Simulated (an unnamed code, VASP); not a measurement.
# What PBE and r²SCAN cost for KAlBr4

The system is a periodic cell of composition KAlBr4. A run at the r²SCAN level (24 atoms, 4×4×3 k mesh) finished in 6.5 min in VASP, on one NVIDIA H100 GPU and 4 MPI ranks on an AMD EPYC 7R13 (Zen 3).

Cell: 24 atoms, space group P2/c, edges of 8.678, 7.548 and 13.320 Å, angles of 90°, 105.2° and 90°, 35.08 Å³ per atom. Single point with forces, stress and field gradients, run with VASP 6.6.1. Settings: plane waves to 440 eV with PAW (Al, Br, K_sv); a 4×4×3 k mesh; no spin polarisation. r²SCAN took 6.5 min on one NVIDIA H100 GPU and 4 MPI ranks on an AMD EPYC 7R13 (Zen 3). Result: gap 4.99 eV, pressure 0.0 GPa, largest force 0.018 eV/Å.

The time of r²SCAN includes a first step with PBE, which took 2.8 min. A busy host probably lengthened the run of r²SCAN.

The cell is the same as above. Single point with forces, stress, populations and field gradients, computed with the unnamed code. Settings: plane waves to 420 eV with PAW; a 4×4×3 k mesh; no spin polarisation. PBE result: gap 4.29 eV, pressure 1.0 GPa, largest force 0.188 eV/Å.

Each step of the r²SCAN run was launched with `mpirun -np 4 vasp_std > vasp.out`.

Times are wall-clock times, each measured once on a shared host, where other jobs can slow it. Other jobs may have used the GPU too. The unnamed code was a development build of December 2026. Gaps are read on the k mesh, which can miss the band edges. The results hold for the settings shown, and need not be converged.
